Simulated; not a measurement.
What PBE and CCSD(T) cost for GeSi2H8

GeSi2H8 has 11 atoms, and is taken here as neutral and with spin multiplicity 1. A run at the CCSD(T)/def2-TZVPP level (244 basis functions) took 4.0 min, on 4 threads of an Arm Neoverse V2, building on an earlier run.

Neighbour distances: Ge–Si 2.39 Å, Ge–H 1.55 Å, Si–H 1.51 Å. Single points, computed with an electronic-structure code. Settings: no search from other starts; started from an earlier run.

Method      Basis                       Energy (hartree)  Correlation energy (hartree)  HOMO–LUMO gap (eV)  Wall time  Hardware                                                Notes
PBE-D4      def2-TZVP (170 functions)   −2660.17954       –                             5.92                1.3 s      4 threads, Arm Neoverse V2
B97M-V      def2-TZVP (170 functions)   −2660.27083       –                             6.37                6.0 s      4 threads, Arm Neoverse V2
r²SCAN-D4   def2-TZVP (170 functions)   −2660.74090       –                             6.45                2.5 s      4 threads, Arm Neoverse V2
HF          def2-TZVP (170 functions)   −2657.90382       –                             13.19               1.0 s      4 threads, Arm Neoverse V2
BHLYP-D4    def2-TZVP (170 functions)   −2660.79458       –                             9.55                1.8 s      4 threads, Arm Neoverse V2
HSE06-D4    def2-TZVP (170 functions)   −2660.28593       –                             7.01                1.9 s      4 threads, Arm Neoverse V2
r²SCAN0-D4  def2-TZVP (170 functions)   −2660.71689       –                             8.07                3.0 s      4 threads, Arm Neoverse V2
B2PLYP      def2-TZVP (170 functions)   −2660.17498       –                             –                   3.0 s      4 threads, Arm Neoverse V2                              19 frozen orbitals
MP2         def2-TZVP (170 functions)   −2658.40252       −0.49867                      –                   1.3 s      4 threads, Arm Neoverse V2                              19 frozen orbitals
RPA@PBE     def2-TZVP (170 functions)   −2658.76633       −0.92481                      –                   2.4 s      4 threads, Arm Neoverse V2                              19 frozen orbitals
CCSD(T)     def2-TZVP (170 functions)   −2658.48364       −0.57979                      –                   32 s       2 threads, Intel Xeon Platinum 8488C (Sapphire Rapids)  19 frozen orbitals
CCSD(T)     def2-TZVPP (244 functions)  −2658.50875       −0.60362                      –                   4.0 min    4 threads, Arm Neoverse V2                              19 frozen orbitals

No ratio to PBE-D4/def2-TZVP is drawn for the higher levels, because of different hardware or settings or a start from an earlier run. MP2/def2-TZVP gives 86 % of the correlation energy of CCSD(T)/def2-TZVP.

The CCSD(T)/def2-TZVPP run was launched with:
    dft run in.yaml --threads 4 --pin off --events-out ev --progress --plain --max-ram 3916MiB

Each time is the wall time of a single run on a host shared with other jobs, which makes it rough. The program was a development build of December 2026, and later builds may differ in speed. Results belong to these settings; their convergence is not shown here.
